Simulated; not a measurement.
# How long does PBE0 take for C2H9GaSe?

C2H9GaSe has 13 atoms, and is taken here with a charge of −1 and with spin multiplicity 2. A run at the PBE0-D4/def2-TZVPD level (266 basis functions) took 60 s, on 2 threads of an AMD EPYC 7R13 (Zen 3).

Neighbour distances: Ga–Se 2.61 Å, C–Se 1.94 Å, Ga–H 1.58 to 1.59 Å, C–H 1.10 Å. Single points, run with an electronic-structure code. Settings: def2-TZVPD (266 functions); unrestricted; no search from other starts. Each one ran with 2 threads of an AMD EPYC 7R13 (Zen 3).

| Method | Energy (hartree) | Wall time | Notes |
| --- | --- | --- | --- |
| PBE-D4 | −4407.26586 | 31 s | started from an earlier run |
| LC-ωPBE | −4407.40298 | 50 s | started from an earlier run |
| PBE0-D4 | −4407.39747 | 60 s |  |

No ratio to PBE-D4 is drawn for LC-ωPBE or PBE0-D4, because of different settings or a start from an earlier run. The highest filled level lies above zero in at least one run, where the extra charge is then held only by the finite basis.

The PBE0-D4 run was launched with `dft run in.yaml --threads 2 --pin off --events-out ev --progress --plain --max-ram 32768MiB --backend cpu`.

Each time is the wall time of a single run on a shared host, where other jobs can slow it. The program was a development build of December 2026, and later builds may differ in speed. Results belong to these settings; their convergence is not shown here.
